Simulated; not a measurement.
C2H4FZn at 2 levels of theory: results, times and hardware

C2H4FZn has 8 atoms, and is taken here as neutral and with spin multiplicity 2. A run at the r²SCAN-D4/def2-SVP level (93 basis functions) needed 3.0 s, on 2 threads of an Arm Neoverse V2. Every run below took under ten seconds.

Neighbour distances include: Zn–F 1.73 Å, Zn–C 2.10 Å, C–C 1.30 Å, Zn–H 1.48 Å. Single points, run with an electronic-structure code. Settings: unrestricted. Each run used 2 threads of an Arm Neoverse V2.

Method     Basis                    Energy (hartree)  Wall time  Notes
r²SCAN-D4  def2-SVP (93 functions)  −1957.25766       3.0 s      no search from other starts
HF         STO-3G (37 functions)    −1932.56453       3.0 s

No cost ratio is given, since the runs differ in settings. ⟨S²⟩ of the unrestricted determinant reaches 2.01, against 0.75 for a pure spin state.

The r²SCAN-D4/def2-SVP run was launched with:
    dft run input.yaml --threads 2 --pin off --max-ram 4350MiB --events-out events.jsonl --progress --plain --runs-dir runs

Each time is the wall time of a single run on a host shared with other jobs, which makes it rough. The program was a development build of December 2026, and later builds may differ in speed. Unless noted, its times include a search for a lower state from other starts. Results belong to these settings; their convergence is not shown here.
